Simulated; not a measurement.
# Timings for B2SiH5: PBE, CCSD(T) and more

B2SiH5 has 8 atoms, and is taken here as neutral and with spin multiplicity 2. A run at the CCSD(T)/def2-TZVPP level (174 basis functions) needed 72 s, on 2 threads of an Arm Neoverse V2. Every run below took under five minutes.

Neighbour distances: B–Si 1.89 to 1.91 Å, Si–H 1.75 Å, B–H 1.19 to 1.33 Å. Single points, computed with an electronic-structure code. Settings: def2-TZVPP (174 functions); unrestricted. Each run used 2 threads of an Arm Neoverse V2.
- PBE-D4: 2.7 s; energy −341.87229 hartree
- r²SCAN-D4: 6.5 s; energy −342.04634 hartree
- B3LYP-D4: 3.8 s; energy −342.15207 hartree
- PBE0-D4: 3.9 s; energy −341.91315 hartree
- ωB97M-V: 13 s; energy −342.03928 hartree
- CCSD(T) (7 frozen orbitals): 72 s; energy −341.50796 hartree, correlation energy −0.39190 hartree

No ratio to PBE-D4 is drawn for the higher levels, because of different settings or searches for a lower state.

The CCSD(T) run was launched with `dft run in.yaml --threads 2 --pin off --events-out ev --progress --plain --max-ram 4352MiB`.

Each time is the wall time of a single run on a host shared with other jobs, which makes it rough. The times of the program are those of a development build of December 2026. Unless noted, its times include a search for a lower state from other starts. Results belong to these settings; their convergence is not shown here.
